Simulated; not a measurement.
# BSi2H2ClF2 at 4 levels of theory: results, times and hardware

BSi2H2ClF2 has 8 atoms, and is taken here as neutral and with spin multiplicity 1. A run at the CCSD(T)/def2-SVP level (106 basis functions) took 6.3 s, on 2 threads of an Intel Xeon 6975P-C (Granite Rapids). Every run below took under ten seconds.

Neighbour distances include: Si–Cl 2.05 Å, Si–F 1.61 to 1.62 Å, B–Si 1.85 Å, Si–H 1.48 Å. Single points, computed with an electronic-structure code. Each run used 2 threads of an Intel Xeon 6975P-C (Granite Rapids).

| Method | Basis | Energy (hartree) | Correlation energy (hartree) | HOMO–LUMO gap (eV) | Dipole (D) | Wall time | Notes |
| --- | --- | --- | --- | --- | --- | --- | --- |
| PBE0 | def2-SVPD (157 functions) | −1263.92719 | – | 4.12 | 1.33 | 4.5 s | also forces |
| MP2 | def2-TZVPP (247 functions) | −1263.33937 | −1.02076 | – | – | 6.3 s | 18 frozen orbitals |
| CCSD(T) | def2-SVP (106 functions) | −1262.49459 | −0.83682 | – | – | 6.3 s | 18 frozen orbitals |

No ratio to PBE0/def2-SVPD is drawn for MP2/def2-TZVPP or CCSD(T)/def2-SVP, since the runs differ in settings.

Another geometry was used too. Neighbour distances include: Si–Cl 2.04 Å, Si–F 1.63 to 1.64 Å, B–Si 1.85 to 1.86 Å, Si–H 1.46 Å. Single point, run with an electronic-structure code. Settings: def2-SVP (106 functions); no search from other starts. r²SCAN-D4 took 1.0 s on 2 threads of an Intel Xeon 6975P-C (Granite Rapids). Result: energy −1264.33347 hartree, HOMO–LUMO gap 2.64 eV.

The CCSD(T)/def2-SVP run was launched with `dft run input.yaml --threads 2 --pin off --max-ram 4350MiB --events-out events.jsonl --progress --plain --runs-dir runs`.

Each time is the wall time of a single run on a shared host, where other jobs can slow it. The program was a development build of December 2026, and later builds may differ in speed. Unless noted, its times include a search for a lower state from other starts. The results hold for the settings shown, and need not be converged.
